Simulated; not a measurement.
# C32H12ClCoF4N8 at 5 levels of theory: results, times and hardware

C32H12ClCoF4N8 has 58 atoms, and is taken here as neutral and with spin multiplicity 3, which need not be its ground state. A run at the PBE0-D4/def2-SVP level (725 basis functions) finished in 63 s, on one NVIDIA H100 GPU and 4 threads of an AMD EPYC 7R13 (Zen 3), building on an earlier run.

Neighbour distances include: Co–Cl 2.26 Å, Co–N 1.94 Å, C–F 1.34 Å, C–N 1.32 to 1.39 Å. Single points, run with an electronic-structure code. Settings: def2-SVP (725 functions); unrestricted; no search from other starts; density fitting; started from an earlier run. Hardware for each run: one NVIDIA H100 GPU and 4 threads of an AMD EPYC 7R13 (Zen 3).
- PBE-D4: 60 s; energy −3902.78858 hartree
- r²SCAN-D4: 44 s; energy −3904.33661 hartree
- HF: 49 s; energy −3891.24237 hartree
- LC-ωPBE: 65 s; energy −3903.57407 hartree
- PBE0-D4: 63 s; energy −3902.82744 hartree

No ratio to PBE-D4 is drawn for r²SCAN-D4, LC-ωPBE or PBE0-D4, because of a start from an earlier run. ⟨S²⟩ of the unrestricted determinant reaches 5.68, against 2.00 for a pure spin state. A busy host probably lengthened several of these runs.

The PBE0-D4 run was launched with `dft run in.yaml --threads 4 --pin off --events-out ev --progress --plain --max-ram 66560MiB --backend cuda --devices 0, --max-vram 37GiB`.

Each time is the wall time of a single run on a shared host, where other jobs can slow it. Other jobs may have used the GPU too. The program was a development build of December 2026, and later builds may differ in speed. The results hold for the settings shown, and need not be converged.
